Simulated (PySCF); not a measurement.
C4H12B: results and run times by method

C4H12B (SMILES C[BH2-]C(C)C) has 17 atoms, and is taken here with a charge of −1 and with spin multiplicity 1. A TDDFT calculation at the PBE0/def2-SVPD level (196 basis functions) finished in 22 s in PySCF, on 1 thread of an Arm Neoverse V2.

Neighbour distances: C–C 1.53 Å, B–C 1.65 to 1.66 Å, C–H 1.09 to 1.10 Å, B–H 1.22 to 1.23 Å. TDDFT calculations with polarisability, computed with PySCF 2.14.0 (with in-house routines). Settings: density fitting. Hardware for each run: 1 thread of an Arm Neoverse V2.

Method   Basis                      Lowest singlet excitation (eV)  HOMO–LUMO gap (eV)  Wall time  Notes
LC-ωPBE  pcseg-1 (130 functions)    7.58                            12.44               16 s       3 singlets and 2 triplets; Tamm–Dancoff
PBE0     def2-SVPD (196 functions)  5.37                            6.39                22 s       6 singlets and 2 triplets

No ratio is drawn from the two times, since the runs differ in settings.

Each time is the wall time of a single run on a host shared with other jobs, which makes it rough. Results belong to these settings; their convergence is not shown here.
